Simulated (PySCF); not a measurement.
# How long does PBE0 take for C6H10?

C6H10 (SMILES C=C1CCCC1) has 16 atoms, and is taken here as neutral and with spin multiplicity 1. An NMR calculation at the PBE0/cc-pVTZ level (320 basis functions) took 46 s in PySCF, on 1 thread of an Arm Neoverse V1.

Neighbour distances: C–C 1.33 to 1.53 Å, C–H 1.09 to 1.10 Å. NMR calculation with field gradients, computed with PySCF 2.14.0 (with in-house routines). Settings: cc-pVTZ (320 functions); density fitting. PBE0 took 46 s on 1 thread of an Arm Neoverse V1. Result: mean C shielding 119.8 ppm, mean H shielding 28.65 ppm, HOMO–LUMO gap 7.12 eV.

Another geometry was used too. Neighbour distances: C–C 1.32 to 1.53 Å, C–H 1.08 to 1.09 Å. NMR calculation, computed with PySCF 2.14.0 (with in-house routines). Settings: pcSseg-1 (152 functions); density fitting. KT2 took 38 s on 1 thread of an Arm Neoverse N1. Result: mean C shielding 120.2 ppm, mean H shielding 28.88 ppm, HOMO–LUMO gap 5.16 eV.

Each time is the wall time of a single run on a shared host, where other jobs can slow it. Results belong to these settings; their convergence is not shown here.
